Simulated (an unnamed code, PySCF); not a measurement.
# C2H6AsNSi: PBE0 and RPA@PBE

C2H6AsNSi (SMILES N#CC([SiH3])[AsH2]) has 11 atoms, and is taken here as neutral and with spin multiplicity 1. A run at the RPA@PBE/def2-QZVPP level (510 basis functions) finished in 31 s in the unnamed code, on 4 threads of an Arm Neoverse V2.

Neighbour distances include: C–As 2.01 Å, Si–C 1.92 Å, C–N 1.15 Å, C–C 1.42 Å. Single point, run with the unnamed code. Settings: def2-QZVPP (510 functions). RPA@PBE (17 frozen orbitals) took 31 s on 4 threads of an Arm Neoverse V2. Result: energy −2658.72163 hartree, correlation energy −1.89241 hartree.

Neighbour distances include: C–As 2.01 Å, Si–C 1.92 Å, C–N 1.15 Å, C–C 1.42 Å. NMR calculation with field gradients and fields on a grid, run with PySCF 2.14.0 (with in-house routines). Settings: pcSseg-1 (146 functions); density fitting; PBE0. Result: mean C shielding 126.1 ppm, mean H shielding 28.02 ppm, HOMO–LUMO gap 7.27 eV.

The RPA@PBE/def2-QZVPP run was launched with `dft run input.yaml --threads 4 --pin off --max-ram 10800MiB --backend cpu --events-out ev --progress --plain --runs-dir out`.

Times are wall-clock times, each measured once on a host shared with other jobs, which makes it rough. The unnamed code was a development build of December 2026, and later builds may differ in speed. Unless noted, its times include a search for a lower state from other starts. The results hold for the settings shown, and need not be converged.
